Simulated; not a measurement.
# GeSi2HF2: results and run times by method

GeSi2HF2 (SMILES F[SiH+][Ge]([F])=[Si]) has 6 atoms, and is taken here with a charge of +1 and with spin multiplicity 1. A run at the r²SCAN-D4/def2-SVP level (101 basis functions) finished in 12 s, on 1 thread of an Intel Xeon at 2.5 GHz (Skylake/Cascade Lake). Every run below took under a minute.

Neighbour distances: Ge–Si 2.72 to 2.73 Å, Ge–F 1.85 Å, Si–F 1.66 Å, Si–H 1.48 Å. Single points, run with an electronic-structure code. Each run used 1 thread of an Intel Xeon at 2.5 GHz (Skylake/Cascade Lake).

| Method | Basis | Energy (hartree) | HOMO–LUMO gap (eV) | Wall time | Notes |
| --- | --- | --- | --- | --- | --- |
| r²SCAN-D4 | def2-SVP (101 functions) | −2855.16495 | 0.08 | 12 s | no search from other starts |
| HF | STO-3G (47 functions) | −2819.27522 | – | 5.7 s |  |

No ratio is drawn from the two times, since the runs differ in settings. A busy host probably lengthened the runs of r²SCAN-D4/def2-SVP and HF/STO-3G.

The r²SCAN-D4/def2-SVP run was launched with `dft run input.yaml --threads 1 --pin off --max-ram 2610MiB --events-out events.jsonl --progress --plain --runs-dir runs`.

Times are wall-clock times, each measured once on a shared host, where other jobs can slow it. The program was a development build of December 2026, and later builds may differ in speed. Unless noted, its times include a search for a lower state from other starts. Results belong to these settings; their convergence is not shown here.
